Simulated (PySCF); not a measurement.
# C6H13Cl at 2 levels of theory: results, times and hardware

C6H13Cl (SMILES CCCC(C)(C)Cl) has 20 atoms, and is taken here as neutral and with spin multiplicity 1. An NMR calculation at the PBE0/pcSseg-1 level (191 basis functions) took 66 s in PySCF, on 1 thread of an Arm Neoverse N1. Every run below took under five minutes.

Neighbour distances: C–Cl 1.81 Å, C–C 1.52 to 1.53 Å, C–H 1.09 Å. NMR calculations, computed with PySCF 2.14.0 (with in-house routines). Settings: pcSseg-1 (191 functions); density fitting. Hardware for each run: 1 thread of an Arm Neoverse N1.
- PW91: 67 s; mean C shielding 140.6 ppm, mean H shielding 30.15 ppm, HOMO–LUMO gap 6.64 eV
- PBE0 (also field gradients and fields on a grid): 66 s; mean C shielding 147.9 ppm, mean H shielding 30.26 ppm, HOMO–LUMO gap 9.16 eV

No cost ratio is given, since the runs differ in settings.

Times are wall-clock times, each measured once on a host shared with other jobs, which makes it rough. Results belong to these settings; their convergence is not shown here.
